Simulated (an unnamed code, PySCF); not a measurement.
What PBE and PBE-QIDH cost for Ge2H6O7

Ge2H6O7 has 15 atoms, and is taken here as neutral and with spin multiplicity 1.

Neighbour distances: Ge–Ge 2.99 Å, Ge–O 1.74 to 1.77 Å, O–H 0.96 to 0.98 Å. Single points, computed with the unnamed code. Settings: def2-TZVPP. Hardware for each run: one NVIDIA H100 GPU and 2 threads of an AMD EPYC 7R13 (Zen 3).

Method     Energy (hartree)  Dipole (D)  Wall time  Notes
LDA        −4674.63170       1.20        5.9 s      also forces
PBE-D4     −4683.51637       1.12        3.1 s      also forces
B97M-V     −4683.74614       1.13        5.0 s      also forces
r²SCAN-D4  −4684.42731       1.16        3.5 s      also forces
B3LYP-D4   −4684.79056       1.17        3.2 s      also forces
PBE0-D4    −4683.61466       1.17        4.2 s      also forces
ωB97M-V    −4684.31835       1.18        7.1 s      also forces
PBE-QIDH   −4682.79688       –           4.2 s
MP2        −4680.68786       –           3.1 s
CCSD(T)    −4680.76483       –           20 s

No ratio to PBE-D4 is drawn for the higher levels, because of different settings or a GPU on a shared host.

Neighbour distances: Ge–Ge 2.99 Å, Ge–O 1.74 to 1.77 Å, O–H 0.96 to 0.98 Å. Single points, computed with PySCF 2.14.0. Settings: def2-TZVPP (397 functions); density fitting. Each run used 4 threads of an Intel Xeon 6975P-C (Granite Rapids).

Method     Energy (hartree)  HOMO–LUMO gap (eV)  Dipole (D)  Notes
PBE-D4     −4683.51655       5.56                1.14
r²SCAN-D4  −4684.42741       6.42                1.17
ωB97M-V    −4684.31854       12.57               1.19
PBE-QIDH   −4682.79673       –                   –           35 frozen orbitals

The PBE-QIDH (PySCF) run was launched with:
    python input.py

Times are wall-clock times, each measured once on a host shared with other jobs, which makes it rough. Other jobs may have used the GPU too. The unnamed code was a development build of December 2026, and later builds may differ in speed. Unless noted, its times include a search for a lower state from other starts. The results hold for the settings shown, and need not be converged.
